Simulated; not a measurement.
# How long does CCSD(T) take for CH5MgO?

CH5MgO has 8 atoms, and is taken here with a charge of +1 and with spin multiplicity 1. A run at the CCSD(T)/def2-TZVPP level (164 basis functions) finished in 40 s, on 2 threads of an Arm Neoverse V1.

Neighbour distances include: Mg–O 1.74 Å, Mg–C 2.22 Å, Mg–H 2.11 Å, O–H 0.95 Å. Single points, computed with an electronic-structure code. Settings: def2-TZVPP (164 functions). Each run used 2 threads of an Arm Neoverse V1.

| Method | Energy (hartree) | Correlation energy (hartree) | HOMO–LUMO gap (eV) | Wall time | Notes |
| --- | --- | --- | --- | --- | --- |
| PBE-D4 | −315.83216 | – | – | 4.3 s |  |
| r²SCAN-D4 | −316.00774 | – | – | 7.0 s |  |
| B3LYP-D4 | −316.13558 | – | – | 3.5 s |  |
| PBE0-D4 | −315.85409 | – | 1.48 | 2.3 s |  |
| ωB97M-V | −316.03371 | – | – | 7.0 s |  |
| CCSD(T) | −315.62996 | −0.64871 | – | 40 s | 3 frozen orbitals |

On like hardware and at like settings, r²SCAN-D4 took about 1.6 times as long as PBE-D4, ωB97M-V about 1.6 times and CCSD(T) about 9.2 times.

The CCSD(T) run was launched with `dft run in.yaml --threads 2 --pin off --events-out ev --progress --plain --max-ram 4352MiB`.

Times are wall-clock times, each measured once on a shared host, where other jobs can slow it. The program was a development build of December 2026, and later builds may differ in speed. Unless noted, its times include a search for a lower state from other starts. Results belong to these settings; their convergence is not shown here.
